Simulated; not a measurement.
# Timings for GeSiHO: PBE, CCSDT(Q) and more

GeSiHO has 4 atoms, and is taken here with a charge of +1 and with spin multiplicity 3, which need not be its ground state. A run at the CCSDT(Q)/cc-pVDZ level (64 basis functions) took 5.5 min, on 1 thread of an AMD EPYC.

Neighbour distances: Ge–Si 2.37 Å, Ge–O 2.06 Å, Si–O 1.59 Å, Ge–H 1.55 Å. Single points, run with an electronic-structure code.

| Method | Basis | Energy (hartree) | Correlation energy (hartree) | Wall time | Hardware | Notes |
| --- | --- | --- | --- | --- | --- | --- |
| PBE | cc-pVDZ (64 functions) | −2441.37357 | – | 19 s | 1 thread, AMD EPYC | unrestricted |
| r²SCAN | cc-pVDZ (64 functions) | −2441.83220 | – | 36 s | 1 thread, AMD EPYC | unrestricted; also forces |
| HF | cc-pVDZ (64 functions) | −2439.35730 | – | 28 s | 1 thread, AMD EPYC | unrestricted |
| B3LYP | cc-pVDZ (64 functions) | −2441.96603 | – | 10 s | 1 thread, AMD EPYC | unrestricted |
| r²SCAN0 | cc-pVDZ (64 functions) | −2441.79096 | – | 19 s | 1 thread, AMD EPYC | unrestricted |
| r²SCANh | cc-pVDZ (64 functions) | −2441.81522 | – | 17 s | 1 thread, AMD EPYC | unrestricted |
| B2PLYP | cc-pVDZ (64 functions) | −2441.30414 | – | 26 s | 1 thread, AMD EPYC | 20 frozen orbitals; unrestricted |
| MP2 | cc-pVDZ (64 functions) | −2439.67310 | −0.31590 | 32 s | 1 thread, AMD EPYC | 20 frozen orbitals; unrestricted; density fitting; also forces |
| RPA@PBE | cc-pVDZ (64 functions) | −2439.85205 | −0.54643 | 41 s | 1 thread, AMD EPYC | 20 frozen orbitals; unrestricted |
| SC-NEVPT2(10,10) | cc-pVDZ (64 functions) | −2439.66126 | – | 80 s | 1 thread, AMD EPYC | frozen core; restricted open-shell |
| CCSD(T) | cc-pVDZ (64 functions) | −2439.71448 | −0.36527 | 1.9 min | 1 thread, AMD EPYC | 20 frozen orbitals; restricted open-shell; also forces |
| CCSD(T) | cc-pVTZ (121 functions) | −2439.91515 | −0.44433 | 41 s | 1 × NVIDIA H100 + 2 threads, AMD EPYC 7R13 (Zen 3) | 20 frozen orbitals; restricted open-shell; also forces |
| BCCD(T) | cc-pVDZ (64 functions) | −2439.71513 | −0.35783 | 1.7 min | 1 thread, AMD EPYC | 20 frozen orbitals; unrestricted |
| CCSDT(Q) | cc-pVDZ (64 functions) | −2439.71820 | −0.36088 | 5.5 min | 1 thread, AMD EPYC | 20 frozen orbitals; unrestricted |

No ratio to PBE/cc-pVDZ is drawn for the higher levels, because of different hardware or settings or searches for a lower state. A busy host probably lengthened the run of RPA@PBE/cc-pVDZ.

The CCSDT(Q)/cc-pVDZ run was launched with `dft run in.yaml --threads 1 --pin off --events-out ev --progress --plain --max-ram 2393MiB`.

Each time is the wall time of a single run on a shared host, where other jobs can slow it. Other jobs may have used the GPU too. The program was a development build of December 2026, and later builds may differ in speed. Unless noted, its times include a search for a lower state from other starts. The results hold for the settings shown, and need not be converged.
